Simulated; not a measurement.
# ZnBH3S at 10 levels of theory: results, times and hardware

ZnBH3S (SMILES B[S][ZnH]) has 6 atoms, and is taken here as neutral and with spin multiplicity 1. A run at the CCSD(T)/def2-QZVPP level (317 basis functions) needed 8.0 s, on one NVIDIA H100 GPU and 2 threads of an AMD EPYC 7R13 (Zen 3). Every run below took under ten seconds.

Neighbour distances: Zn–S 2.19 Å, B–S 1.78 Å, Zn–H 1.53 Å, B–H 1.19 to 1.20 Å. Single points, run with an electronic-structure code.

| Method | Basis | Energy (hartree) | Correlation energy (hartree) | HOMO–LUMO gap (eV) | Dipole (D) | Wall time | Hardware | Notes |
| --- | --- | --- | --- | --- | --- | --- | --- | --- |
| LDA | def2-TZVPP (179 functions) | −2199.71520 | – | 4.36 | – | 1.0 s | 2 threads, AMD EPYC 7R13 (Zen 3) |  |
| revPBE-D4 | def2-TZVPP (179 functions) | −2204.10309 | – | 4.57 | – | 1.7 s | 2 threads, AMD EPYC 7R13 (Zen 3) |  |
| B97M-V | def2-TZVPP (179 functions) | −2203.84709 | – | 5.09 | – | 6.5 s | 2 threads, AMD EPYC 7R13 (Zen 3) |  |
| r²SCAN-D4 | def2-TZVPP (179 functions) | −2204.23188 | – | 5.07 | 1.16 | 4.1 s | 2 threads, AMD EPYC 7R13 (Zen 3) | also forces |
| HSE06-D4 | def2-TZVPP (179 functions) | −2203.85459 | – | 5.83 | – | 2.8 s | 2 threads, AMD EPYC 7R13 (Zen 3) |  |
| LC-ωPBE | def2-TZVPP (179 functions) | −2203.92275 | – | 11.47 | – | 2.3 s | 2 threads, AMD EPYC 7R13 (Zen 3) |  |
| PBE0-D4 | def2-TZVPP (179 functions) | −2203.86602 | – | 6.61 | – | 2.5 s | 2 threads, AMD EPYC 7R13 (Zen 3) |  |
| B2PLYP | def2-TZVPP (179 functions) | −2203.85365 | – | – | – | 4.7 s | 2 threads, AMD EPYC 7R13 (Zen 3) | 15 frozen orbitals |
| RPA@PBE | def2-TZVPP (179 functions) | −2202.90548 | −1.15331 | – | – | 3.5 s | 2 threads, AMD EPYC 7R13 (Zen 3) | 15 frozen orbitals |
| CCSD(T) | def2-TZVPP (179 functions) | −2202.62018 | −0.80489 | – | – | 3.2 s | 1 × NVIDIA H100 + 2 threads, AMD EPYC 7R13 (Zen 3) | 15 frozen orbitals |
| CCSD(T) | def2-QZVPP (317 functions) | −2202.73050 | −0.86142 | – | – | 8.0 s | 1 × NVIDIA H100 + 2 threads, AMD EPYC 7R13 (Zen 3) | 15 frozen orbitals |

On like hardware and at like settings, PBE0-D4/def2-TZVPP took about 2.5 times as long as LDA/def2-TZVPP, B2PLYP/def2-TZVPP about 4.7 times and RPA@PBE/def2-TZVPP about 3.5 times. No ratio to LDA/def2-TZVPP is drawn for r²SCAN-D4/def2-TZVPP, CCSD(T)/def2-TZVPP or CCSD(T)/def2-QZVPP, since the runs differ in hardware or settings.

The CCSD(T)/def2-QZVPP run was launched with `dft run in.yaml --threads 2 --pin off --events-out ev --progress --plain --max-ram 32768MiB --backend cuda --devices 0, --max-vram 18GiB`.

Each time is the wall time of a single run on a host shared with other jobs, which makes it rough. Other jobs may have used the GPU too. The program was a development build of December 2026, and later builds may differ in speed. Unless noted, its times include a search for a lower state from other starts. The results hold for the settings shown, and need not be converged.
